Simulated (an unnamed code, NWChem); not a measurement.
# CH6FNOSi at 4 levels of theory: results, times and hardware

CH6FNOSi (SMILES CO[SiH](N)F) has 11 atoms, and is taken here as neutral and with spin multiplicity 1. A run at the PBE0/6-31G** level (104 basis functions) needed 28 s in NWChem, on 1 thread of an Intel Xeon 6975P-C (Granite Rapids).

Neighbour distances include: Si–F 1.60 Å, Si–O 1.63 Å, Si–N 1.69 Å, C–O 1.41 Å. Single points with forces, run with NWChem 7.3.0. Each run used 1 thread of an Intel Xeon 6975P-C (Granite Rapids).

| Method | Basis | Energy (hartree) | HOMO–LUMO gap (eV) | Dipole (D) | Wall time | Notes |
| --- | --- | --- | --- | --- | --- | --- |
| HF | 3-21G (61 functions) | −556.17523 | – | – | 4.2 s |  |
| B3LYP | 6-31G* (91 functions) | −561.14949 | 8.90 | 0.77 | 24 s | Cartesian functions |
| PBE0 | 6-31G** (104 functions) | −560.72466 | – | 0.76 | 28 s |  |

No ratio to HF/3-21G is drawn for B3LYP/6-31G* or PBE0/6-31G**, since the runs differ in settings.

Another geometry was used too. Neighbour distances include: Si–F 1.61 Å, Si–O 1.62 Å, Si–N 1.71 Å, C–O 1.40 Å. Single point, computed with the unnamed code. Settings: def2-SVP (104 functions); no search from other starts; r²SCAN-D4 on 2 threads of an AMD EPYC (Zen 3). Result: energy −560.68666 hartree.

The PBE0/6-31G** run was launched with `nwchem ch6fnosi.nw > ch6fnosi.out`.

Each time is the wall time of a single run on a shared host, where other jobs can slow it. The unnamed code was a development build of December 2026. The results hold for the settings shown, and need not be converged.
